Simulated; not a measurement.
# What PBE and CCSDT(Q) cost for GeNHO

GeNHO has 4 atoms, and is taken here as neutral and with spin multiplicity 5, which need not be its ground state. A run at the CCSDT(Q)/cc-pVDZ level (60 basis functions) took 88 s, on 1 thread of an Intel Xeon Platinum 8259CL (Cascade Lake). Every run below took under five minutes.

Neighbour distances: Ge–N 1.93 Å, N–O 1.18 Å, Ge–H 1.59 Å. Single points, run with an electronic-structure code. Settings: cc-pVDZ (60 functions); unrestricted. Hardware for each run: 1 thread of an Intel Xeon Platinum 8259CL (Cascade Lake).

| Method | Energy (hartree) | Correlation energy (hartree) | Dipole (D) | Wall time | Notes |
| --- | --- | --- | --- | --- | --- |
| PBE | −2206.89197 | – | – | 2.8 s |  |
| r²SCAN | −2207.27090 | – | 2.31 | 4.0 s | also forces |
| HF | −2205.06581 | – | – | 1.6 s |  |
| B3LYP | −2207.38139 | – | – | 2.6 s |  |
| r²SCAN0 | −2207.23078 | – | – | 4.6 s |  |
| ωB97X-V | −2207.09350 | – | – | 8.0 s |  |
| B2PLYP | −2206.80591 | – | – | 3.3 s | 16 frozen orbitals |
| MP2 | −2205.43074 | −0.36493 | – | 1.8 s | 16 frozen orbitals |
| RPA@PBE | −2205.62713 | −0.60494 | – | 5.0 s | 16 frozen orbitals |
| CCSD(T) | −2205.46712 | −0.40131 | – | 15 s | 16 frozen orbitals; also forces |
| CCSDT(Q) | −2205.46951 | −0.40369 | – | 88 s | 16 frozen orbitals |

No ratio to PBE is drawn for the higher levels, because of different settings or searches for a lower state. CCSDT(Q) lies 2.39 millihartree below CCSD(T).

The CCSDT(Q) run was launched with `dft run in.yaml --threads 1 --pin off --events-out ev --progress --plain --max-ram 2393MiB`.

Times are wall-clock times, each measured once on a shared host, where other jobs can slow it. The times of the program are those of a development build of December 2026. Unless noted, its times include a search for a lower state from other starts. The results hold for the settings shown, and need not be converged.
